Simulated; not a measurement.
# The cost of calculations on C2NZn

C2NZn has 4 atoms, and is taken here with a charge of −1 and with spin multiplicity 1. A run at the r²SCAN-D4/def2-SVPD level (94 basis functions) needed 3.0 s, on 1 thread of an Arm Neoverse V2. Every run below took under ten seconds.

Neighbour distances: Zn–C 1.90 to 2.42 Å, C–N 1.20 Å, C–C 1.35 Å. Single points, computed with an electronic-structure code. Hardware for each run: 1 thread of an Arm Neoverse V2.
- r²SCAN-D4 (def2-SVPD, 94 functions; no search from other starts): 3.0 s; energy −1909.81463 hartree
- HF (STO-3G, 33 functions): 1.6 s; energy −1885.57447 hartree

No cost ratio is given, since the runs differ in settings.

The r²SCAN-D4/def2-SVPD run was launched with `dft run input.yaml --threads 1 --pin off --max-ram 2610MiB --events-out events.jsonl --progress --plain --runs-dir runs`.

Times are wall-clock times, each measured once on a host shared with other jobs, which makes it rough. The program was a development build of December 2026, and later builds may differ in speed. Unless noted, its times include a search for a lower state from other starts. The results hold for the settings shown, and need not be converged.
